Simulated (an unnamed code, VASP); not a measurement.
# Rb2PtH6 at 2 levels of theory: results, times and hardware

The system is a periodic cell of composition Rb2PtH6. A relaxation of cell and atoms at the r²SCAN+rVV10 level (9 atoms, 4×4×6 k mesh) took 84 min in VASP, with 1 MPI rank on an AMD EPYC (Zen 5).

Starting cell: 9 atoms, edges of 5.789, 5.789 and 4.999 Å, angles of 90°, 90° and 84°, 18.51 Å³ per atom. Relaxation of cell and atoms, run with VASP 6.6.1. Settings: plane waves to 550 eV with PAW (H, Pt, Rb_sv); a 4×4×6 k mesh; no spin polarisation. r²SCAN+rVV10 took 84 min with 1 MPI rank on an AMD EPYC (Zen 5). Result: relaxed volume 18.50 Å³/atom, gap 2.25 eV.

The time of r²SCAN+rVV10 includes a first relaxation with PBE, which took 15 min.

Starting cell: 9 atoms, space group C222, edges of 5.055, 5.055 and 6.993 Å, angles of 90°, 90° and 120°, 17.19 Å³ per atom. Relaxation of cell and atoms, computed with the unnamed code. Further output: fields on a grid. Settings: plane waves to 420 eV with PAW; a 6×6×4 k mesh; no spin polarisation; PBEsol. Result: relaxed volume 18.51 Å³/atom, gap 1.87 eV.

Each step of the r²SCAN+rVV10 run was launched with `mpirun -np 1 vasp_std > vasp.out`.

Times are wall-clock times, each measured once on a host shared with other jobs, which makes it rough. Gaps are read on the k mesh, which can miss the band edges. Results belong to these settings; their convergence is not shown here.
